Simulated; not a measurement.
What HF and r²SCAN cost for C2H6KSi

C2H6KSi (SMILES [CH2][SiH](C)[K]) has 10 atoms, and is taken here as neutral and with spin multiplicity 2. A run at the r²SCAN-D4/def2-SVP level (100 basis functions) finished in 4.5 s, on 2 threads of an Arm Neoverse V1. Every run below took under ten seconds.

Neighbour distances: K–Si 3.27 Å, Si–C 1.78 to 1.90 Å, Si–H 1.48 Å, C–H 1.08 to 1.09 Å. Single points, run with an electronic-structure code. Settings: unrestricted. Each run used 2 threads of an Arm Neoverse V1.

Method     Basis                     Energy (hartree)  Wall time  Notes
r²SCAN-D4  def2-SVP (100 functions)  −968.84213        4.5 s      no search from other starts
HF         STO-3G (38 functions)     −956.94193        0.38 s

No cost ratio is given, since the runs differ in settings. ⟨S²⟩ of the unrestricted determinant reaches 1.19, against 0.75 for a pure spin state.

The r²SCAN-D4/def2-SVP run was launched with:
    dft run input.yaml --threads 2 --pin off --max-ram 4350MiB --events-out events.jsonl --progress --plain --runs-dir runs

Each time is the wall time of a single run on a shared host, where other jobs can slow it. The program was a development build of December 2026, and later builds may differ in speed. Unless noted, its times include a search for a lower state from other starts. The results hold for the settings shown, and need not be converged.
